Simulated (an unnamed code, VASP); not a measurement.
# KYSe2: results and run times by method

The system is a crystal of composition KYSe2. A run at the r²SCAN level (8 atoms, 6×6×2 k mesh) finished in 20 s in the unnamed code, on 2 threads of an Arm Neoverse V1.

Cell: 8 atoms, space group P4/nmm, edges of 4.289, 4.289 and 12.668 Å, angles of 90°, 29.13 Å³ per atom. Single points with forces and stress, computed with the unnamed code. Settings: a 6×6×2 k mesh; no spin polarisation. Each run used 2 threads of an Arm Neoverse V1.
- PBE (plane waves to 420 eV with PAW; also bands on a path): 10 s; gap 0.30 eV, pressure 0.6 GPa, largest force 0.077 eV/Å
- r²SCAN (plane waves to 500 eV with PAW): 20 s; gap 0.56 eV, pressure 0.0 GPa, largest force 0.004 eV/Å

No cost ratio is given, since the runs differ in settings.

Starting cell: 8 atoms, space group P4/nmm, edges of 4.229, 4.229 and 12.556 Å, angles of 90°, 28.07 Å³ per atom. Relaxation of cell and atoms, run with VASP 6.6.1. Settings: plane waves to 600 eV with PAW (K_sv, Se, Y_sv); a 6×6×2 k mesh; no spin polarisation; r²SCAN+rVV10 with 1 MPI rank on an AMD EPYC (Zen 5). Result: relaxed volume 28.68 Å³/atom, gap 0.47 eV.

r²SCAN+rVV10 includes a first step with PBE.

The r²SCAN run was launched with `dft run input.yaml --threads 2 --pin off --max-ram 3686MiB --backend cpu --events-out ev --progress --plain --runs-dir out`.

Times are wall-clock times, each measured once on a shared host, where other jobs can slow it. The unnamed code was a development build of December 2026, and later builds may differ in speed. Gaps are read on the k mesh, which can miss the band edges. Results belong to these settings; their convergence is not shown here.
